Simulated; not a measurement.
C2Ge at 12 levels of theory: results, times and hardware

C2Ge has 3 atoms, and is taken here as neutral and with spin multiplicity 1. A run at the CCSD(T)/def2-QZVPP level (203 basis functions) needed 30 s, on 1 thread of an Arm Neoverse V1. Every run below took under a minute.

Neighbour distances: Ge–C 1.80 to 2.30 Å, C–C 1.28 Å. Single points, run with an electronic-structure code.

Method    Basis                       Energy (hartree)  Correlation energy (hartree)  HOMO–LUMO gap (eV)  Wall time  Hardware                                            Notes
PBE       cc-pVTZ (103 functions)     −2152.70705       –                             2.16                1.2 s      1 thread, AMD EPYC 7R13 (Zen 3)
r²SCAN    cc-pVTZ (103 functions)     −2153.05644       –                             –                   2.5 s      1 thread, AMD EPYC 7R13 (Zen 3)
HF        cc-pVTZ (103 functions)     −2151.01796       –                             –                   6.0 s      1 thread, AMD EPYC 7R13 (Zen 3)                     unrestricted
B3LYP     cc-pVTZ (103 functions)     −2153.16604       –                             –                   1.5 s      1 thread, AMD EPYC 7R13 (Zen 3)
PBE0      cc-pVTZ (103 functions)     −2152.75532       –                             4.41                1.7 s      1 thread, AMD EPYC 7R13 (Zen 3)
ωB97M-V   cc-pVTZ (103 functions)     −2152.98823       –                             8.74                5.5 s      1 thread, AMD EPYC 7R13 (Zen 3)
B2PLYP    cc-pVTZ (103 functions)     −2152.64627       –                             –                   3.2 s      1 thread, AMD EPYC 7R13 (Zen 3)                     16 frozen orbitals
RPA@PBE   cc-pVTZ (103 functions)     −2151.57886       −0.60062                      –                   2.4 s      1 thread, AMD EPYC 7R13 (Zen 3)                     16 frozen orbitals
CCSD(T)   cc-pVTZ (103 functions)     −2151.41907       −0.40108                      –                   3.3 s      1 thread, AMD EPYC 7R13 (Zen 3)                     16 frozen orbitals
CCSD(T)   def2-QZVPP (203 functions)  −2151.44624       −0.42026                      –                   30 s       1 thread, Arm Neoverse V1                           16 frozen orbitals
BCCD(T)   cc-pVTZ (103 functions)     −2151.41935       −0.40137                      –                   4.2 s      1 thread, AMD EPYC 7R13 (Zen 3)                     16 frozen orbitals
CCSDT(Q)  cc-pVDZ (55 functions)      −2151.26952       −0.34157                      –                   8.0 s      1 thread, AMD EPYC 7R13 (Zen 3)                     16 frozen orbitals
CCSDTQ    cc-pVDZ (55 functions)      −2151.26935       −0.34140                      –                   40 s       1 × NVIDIA H100 + 2 threads, AMD EPYC 7R13 (Zen 3)  16 frozen orbitals

With matching settings and hardware, B2PLYP/cc-pVTZ took about 2.7 times as long as PBE/cc-pVTZ, RPA@PBE/cc-pVTZ about 2.0 times and CCSD(T)/cc-pVTZ about 2.8 times. No ratio to PBE/cc-pVTZ is drawn for CCSD(T)/def2-QZVPP, CCSDT(Q)/cc-pVDZ or CCSDTQ/cc-pVDZ, since the runs differ in hardware or settings.

The CCSD(T)/def2-QZVPP run was launched with:
    dft run in.yaml --threads 1 --pin off --events-out ev --progress --plain --max-ram 2393MiB

Times are wall-clock times, each measured once on a host shared with other jobs, which makes it rough. Other jobs may have used the GPU too. The program was a development build of December 2026, and later builds may differ in speed. Unless noted, its times include a search for a lower state from other starts. Results belong to these settings; their convergence is not shown here.
